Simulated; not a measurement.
C3H9AlO: results and run times by method

C3H9AlO has 14 atoms, and is taken here as neutral and with spin multiplicity 3, which need not be its ground state. A run at the PBE0-D4/def2-TZVP level (215 basis functions) needed 13 s, on 2 threads of an AMD EPYC 7R13 (Zen 3).

Neighbour distances include: Al–O 1.70 Å, C–O 1.41 Å, C–C 1.52 Å, Al–H 1.58 to 1.59 Å. Single points, computed with an electronic-structure code. Settings: def2-TZVP (215 functions); unrestricted; no search from other starts. Each run used 2 threads of an AMD EPYC 7R13 (Zen 3).

Method     Energy (hartree)  Wall time  Notes
PBE-D4     −436.95128        6.5 s      started from an earlier run
r²SCAN-D4  −437.19228        11 s       started from an earlier run
PBE0-D4    −436.98077        13 s

No ratio to PBE-D4 is drawn for r²SCAN-D4 or PBE0-D4, because of different settings or a start from an earlier run.

The PBE0-D4 run was launched with:
    dft run in.yaml --threads 2 --pin off --events-out ev --progress --plain --max-ram 22528MiB --backend cpu

Each time is the wall time of a single run on a shared host, where other jobs can slow it. The program was a development build of December 2026, and later builds may differ in speed. The results hold for the settings shown, and need not be converged.
